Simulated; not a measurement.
# Timings for CH9NOSSi2: r²SCAN, CCSD(T) and more

CH9NOSSi2 (SMILES CO[SiH2]N[SiH2]S) has 15 atoms, and is taken here as neutral and with spin multiplicity 1. A run at the CCSD(T)/def2-SVP level (141 basis functions) finished in 27 s, on 2 threads of an Intel Xeon Platinum 8259CL (Cascade Lake). Every run below took under a minute.

Neighbour distances include: Si–S 2.16 Å, Si–O 1.67 Å, Si–N 1.73 to 1.74 Å, C–O 1.41 Å. Single points, computed with an electronic-structure code. Hardware for each run: 2 threads of an Intel Xeon Platinum 8259CL (Cascade Lake).

| Method | Basis | Energy (hartree) | Correlation energy (hartree) | Wall time | Notes |
| --- | --- | --- | --- | --- | --- |
| MP2 | def2-TZVPP (345 functions) | −1149.10219 | −1.04529 | 15 s | 18 frozen orbitals |
| CCSD(T) | def2-SVP (141 functions) | −1148.41514 | −0.91789 | 27 s | 18 frozen orbitals |

No cost ratio is given, since the runs differ in settings.

Another geometry was used too. Neighbour distances include: Si–S 2.16 Å, Si–O 1.62 Å, Si–N 1.72 to 1.73 Å, C–O 1.39 Å. Single point, run with an electronic-structure code. Settings: def2-SVP (141 functions); no search from other starts. r²SCAN-D4 took 2.7 s on 2 threads of an Intel Xeon Platinum 8259CL (Cascade Lake). Result: energy −1150.16220 hartree, HOMO–LUMO gap 6.15 eV.

The CCSD(T)/def2-SVP run was launched with `dft run input.yaml --threads 2 --pin off --max-ram 5220MiB --events-out events.jsonl --progress --plain --runs-dir runs`.

Times are wall-clock times, each measured once on a shared host, where other jobs can slow it. The program was a development build of December 2026, and later builds may differ in speed. Unless noted, its times include a search for a lower state from other starts. The results hold for the settings shown, and need not be converged.
